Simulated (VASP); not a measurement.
# The cost of calculations on UMn2Si2

The system is a crystal of composition UMn2Si2. A run at the r²SCAN level (5 atoms, 6×6×6 k mesh) took 28 min in VASP, with 1 MPI rank on an Intel Xeon Platinum 8559C (Emerald Rapids).

Cell: 5 atoms, space group I4/mmm, edges of 5.664 Å, angles of 139.3°, 139.3° and 58.9°, 15.32 Å³ per atom. Single points with forces, stress and populations, run with VASP 6.6.1. Settings: plane waves to 500 eV with PAW (Mn_pv, Si, U); a 10×10×10 k mesh; spin-polarised.

| Method | Gap (eV) | Pressure (GPa) | Largest force (eV/Å) | Net moment (μB) | Wall time | Hardware |
| --- | --- | --- | --- | --- | --- | --- |
| PBE | none | −3.3 | 0.254 | 2.10 | 26 min | 1 MPI rank, AMD EPYC 9R14 (Zen 4) |
| PBEsol | none | −10.5 | 0.681 | 1.81 | 69 min | 1 MPI rank, AMD EPYC 7R13 (Zen 3) |

No cost ratio is given, since the runs differ in hardware and settings.

Another cell: 5 atoms, space group I4/mmm, edges of 5.905 Å, angles of 140.8°, 140.8° and 56.7°, 16.33 Å³ per atom. Single point with forces and stress, run with VASP 6.6.1. Settings: plane waves to 800 eV with PAW (Mn_pv, Si, U); a 6×6×6 k mesh; no spin polarisation. r²SCAN took 28 min with 1 MPI rank on an Intel Xeon Platinum 8559C (Emerald Rapids). Result: no gap, pressure −16.1 GPa, largest force 0.399 eV/Å.

The time of r²SCAN includes a first step with PBE, which took 17 min.

Each step of the r²SCAN run was launched with `mpirun -np 1 vasp_std > vasp.out`.

Times are wall-clock times, each measured once on a host shared with other jobs, which makes it rough. Some runs may not have reached the lowest state. The results hold for the settings shown, and need not be converged.
